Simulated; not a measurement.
# LiZrS2: results and run times by method

The system is a crystal of composition LiZrS2. A relaxation of cell and atoms at the r²SCAN level (4 atoms, 15×15×15 k mesh) finished in 6.4 min, on 1 thread of an Arm Neoverse V1. Every run below took under ten minutes.

Starting cell: 4 atoms, space group R3m, edges of 6.854 Å, angles of 30.3°, 18.20 Å³ per atom. Relaxations of cell and atoms, run with an electronic-structure code. Settings: a 15×15×15 k mesh; no spin polarisation.
- PBE (plane waves to 420 eV with PAW): 2.9 min on 1 thread of an Arm Neoverse V2; relaxed volume 18.26 Å³/atom, no gap
- r²SCAN (plane waves to 500 eV with PAW): 6.4 min on 1 thread of an Arm Neoverse V1; relaxed volume 18.33 Å³/atom, no gap

No ratio is drawn from the two times, since the runs differ in hardware and settings.

The r²SCAN run was launched with `dft run input.yaml --threads 1 --pin off --max-ram 2560MiB --backend cpu --events-out ev --progress --plain --runs-dir out`.

Times are wall-clock times, each measured once on a host shared with other jobs, which makes it rough. The program was a development build of December 2026, and later builds may differ in speed. The results hold for the settings shown, and need not be converged.
